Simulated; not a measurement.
# Mg4H14S4 at 9 levels of theory: results, times and hardware

Mg4H14S4 has 22 atoms, and is taken here as neutral and with spin multiplicity 1. A run at the RPA@PBE/def2-SVP level (214 basis functions) finished in 10 s, on 4 threads of an Arm Neoverse V2, building on an earlier run. Every run below took under a minute.

Neighbour distances: Mg–S 2.56 to 2.91 Å, Mg–Mg 3.14 to 3.43 Å, S–H 1.35 to 1.36 Å, Mg–H 1.71 to 1.93 Å. Single points, run with an electronic-structure code. Each one ran with 4 threads of an Arm Neoverse V2.

| Method | Basis | Energy (hartree) | Correlation energy (hartree) | HOMO–LUMO gap (eV) | Wall time | Notes |
| --- | --- | --- | --- | --- | --- | --- |
| PBE-D4 | def2-SVP (214 functions) | −2399.53587 | – | 3.75 | 4.8 s | no search from other starts; started from an earlier run |
| r²SCAN-D4 | def2-TZVP (360 functions) | −2401.36454 | – | 3.98 | 20 s | no search from other starts; started from an earlier run |
| HF | STO-3G (86 functions) | −2369.18502 | – | 14.80 | 0.45 s | no search from other starts |
| B3LYP-D4 | def2-TZVP (360 functions) | −2401.79725 | – | – | 17 s |  |
| HSE06-D4 | def2-TZVP (360 functions) | −2400.54335 | – | 4.78 | 17 s | no search from other starts; started from an earlier run |
| PBE0-D4 | def2-SVP (214 functions) | −2399.76721 | – | 5.72 | 7.5 s | no search from other starts; started from an earlier run |
| B2PLYP | def2-TZVP (360 functions) | −2400.75670 | – | – | 28 s | 24 frozen orbitals; no search from other starts; started from an earlier run |
| MP2 | def2-SVP (214 functions) | −2396.76020 | −0.81541 | – | 6.0 s | 24 frozen orbitals; no search from other starts; started from an earlier run |
| RPA@PBE | def2-SVP (214 functions) | −2397.41477 | −1.54874 | – | 10 s | 24 frozen orbitals; no search from other starts; started from an earlier run |

No ratio to PBE-D4/def2-SVP is drawn for the higher levels, because of different settings or a start from an earlier run.

The RPA@PBE/def2-SVP run was launched with `dft run in.yaml --threads 4 --pin off --events-out ev --progress --plain --max-ram 4787MiB`.

Times are wall-clock times, each measured once on a shared host, where other jobs can slow it. The times of the program are those of a development build of December 2026. Unless noted, its times include a search for a lower state from other starts. The results hold for the settings shown, and need not be converged.
